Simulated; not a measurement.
Timings for CH2PSi: HF and r²SCAN

CH2PSi (SMILES [C]1=P[SiH2]1) has 5 atoms, and is taken here as neutral and with spin multiplicity 2. A run at the r²SCAN-D4/def2-SVP level (60 basis functions) took 1.5 s, on 1 thread of an Intel Xeon 6975P-C (Granite Rapids). Every run below took under ten seconds.

Neighbour distances: Si–P 2.47 Å, C–P 1.67 Å, Si–C 1.83 Å, Si–H 1.46 Å. Single points, computed with an electronic-structure code. Settings: unrestricted. Hardware for each run: 1 thread of an Intel Xeon 6975P-C (Granite Rapids).

Method     Basis                    Energy (hartree)  Wall time  Notes
r²SCAN-D4  def2-SVP (60 functions)  −669.72219        1.5 s      no search from other starts
HF         STO-3G (25 functions)    −660.91217        0.26 s

No ratio is drawn from the two times, since the runs differ in settings. ⟨S²⟩ of the unrestricted determinant reaches 1.63, against 0.75 for a pure spin state.

The r²SCAN-D4/def2-SVP run was launched with:
    dft run input.yaml --threads 1 --pin off --max-ram 2610MiB --events-out events.jsonl --progress --plain --runs-dir runs

Each time is the wall time of a single run on a host shared with other jobs, which makes it rough. The program was a development build of December 2026, and later builds may differ in speed. Unless noted, its times include a search for a lower state from other starts. Results belong to these settings; their convergence is not shown here.
